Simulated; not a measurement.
The cost of calculations on CGe3

CGe3 has 4 atoms, and is taken here as neutral and with spin multiplicity 3, which need not be its ground state. A run at the MP2/def2-TZVP level (175 basis functions) needed 6.0 s, on 4 threads of an Arm Neoverse V2, building on an earlier run.

Neighbour distances: Ge–Ge 2.82 Å, Ge–C 1.90 to 1.93 Å. Single points, run with an electronic-structure code. Settings: def2-TZVP (175 functions); unrestricted; no search from other starts; started from an earlier run. Hardware for each run: 4 threads of an Arm Neoverse V2.

Method        Energy (hartree)  Correlation energy (hartree)  Wall time  Notes
PBE-D4        −6268.08223       –                             2.8 s
r²SCAN-D4     −6269.00260       –                             8.0 s
HF            −6263.90418       –                             6.0 s
CAM-B3LYP-D4  −6269.37950       –                             6.5 s
PBE0-D4       −6268.22340       –                             5.5 s
MP2           −6264.70710       −0.80292                      6.0 s      28 frozen orbitals

No ratio to PBE-D4 is drawn for the higher levels, because of a start from an earlier run. ⟨S²⟩ of the unrestricted determinant reaches 2.26, against 2.00 for a pure spin state.

The MP2 run was launched with:
    dft run in.yaml --threads 4 --pin off --events-out ev --progress --plain --max-ram 4787MiB

Times are wall-clock times, each measured once on a host shared with other jobs, which makes it rough. The program was a development build of December 2026, and later builds may differ in speed. The results hold for the settings shown, and need not be converged.
